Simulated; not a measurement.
# The cost of calculations on AgGaTeSe

The system is a crystal of composition AgGaTeSe. A run at the HSE06 level (8 atoms, 4×4×4 k mesh) finished in 7.9 min, on 4 threads of an Arm Neoverse V1. Every run below took under ten minutes.

Cell: 8 atoms, space group I2_12_12_1, edges of 7.240 Å, angles of 130.2°, 128.3° and 74.6°, 27.70 Å³ per atom. Single points with forces, stress and bands on a path, run with an electronic-structure code. Settings: no spin polarisation. Hardware for each run: 4 threads of an Arm Neoverse V1.

| Method | Basis | k mesh | Gap (eV) | Pressure (GPa) | Largest force (eV/Å) | Wall time |
| --- | --- | --- | --- | --- | --- | --- |
| PBE | PAW, 420 eV | 6×6×6 | 0.34 | 1.6 | 0.218 | 47 s |
| r²SCAN | PAW, 500 eV | 6×6×6 | 0.79 | 0.0 | 0.001 | 54 s |
| HSE06 | PAW, 420 eV | 4×4×4 | 1.28 | 0.3 | 0.064 | 7.9 min |
| PBE0 | PAW, 420 eV | 4×4×4 | 1.88 | 0.2 | 0.083 | 8.0 min |

No ratio to PBE is drawn for r²SCAN, HSE06 or PBE0, since the runs differ in settings.

Starting cell: 8 atoms, space group I2_12_12_1, edges of 7.353 Å, angles of 130.5°, 129° and 73.8°, 28.62 Å³ per atom. Relaxation of cell and atoms, run with an electronic-structure code. Settings: plane waves to 500 eV with PAW; a 6×6×6 k mesh; no spin polarisation. r²SCAN took 4.4 min on 4 threads of an Arm Neoverse V1. Result: relaxed volume 27.70 Å³/atom, gap 0.79 eV.

The HSE06 run was launched with `dft run input.yaml --threads 4 --pin off --max-ram 5529MiB --backend cpu --events-out ev --progress --plain --runs-dir out`.

Each time is the wall time of a single run on a shared host, where other jobs can slow it. The times of the program are those of a development build of December 2026. Gaps are read on the k mesh, which can miss the band edges. Results belong to these settings; their convergence is not shown here.
